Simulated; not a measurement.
How long does HSE06 take for B32As32F?

The system is a supercell of composition B32As32F with a charge of +1 per cell. A run at the HSE06 level (65 atoms, 1×1×1 shifted k mesh) needed 16 s, on one NVIDIA GB200 GPU and 8 threads of an Arm Neoverse V2. Every run below took under a minute.

Cell: 65 atoms, edges of 9.536 Å, angles of 90°, 13.34 Å³ per atom. Single point with forces, populations and analysis of states, run with an electronic-structure code. Settings: plane waves to 420 eV with PAW; a 1×1×1 shifted k mesh; no spin polarisation; symmetry off. HSE06 took 16 s on one NVIDIA GB200 GPU and 8 threads of an Arm Neoverse V2. Result: gap 0.43 eV, largest force 0.147 eV/Å.

At one k point in this cell, the results of HSE06 may be off.

Starting cell: 65 atoms, edges of 9.536 Å, angles of 90°, 13.34 Å³ per atom. Its atoms' positions may differ from those above. Relaxation of the atoms, computed with an electronic-structure code. Further output: populations. Settings: plane waves to 420 eV with PAW; a 1×1×1 shifted k mesh; no spin polarisation; symmetry off. PBEsol took 4.9 s on one NVIDIA GB200 GPU and 8 threads of an Arm Neoverse V2. Result: gap 0.15 eV.

The HSE06 run was launched with:
    dft run in.yaml --threads 8 --pin off --max-ram 118750MiB --runs-dir r --events-out ev --progress --plain --backend cuda --devices 0, --max-vram 170GiB

Each time is the wall time of a single run on a shared host, where other jobs can slow it. Other jobs may have used the GPU too. The program was a development build of December 2026, and later builds may differ in speed. Gaps lie between the cell's highest filled and lowest empty level on the k mesh. Results belong to these settings; their convergence is not shown here.
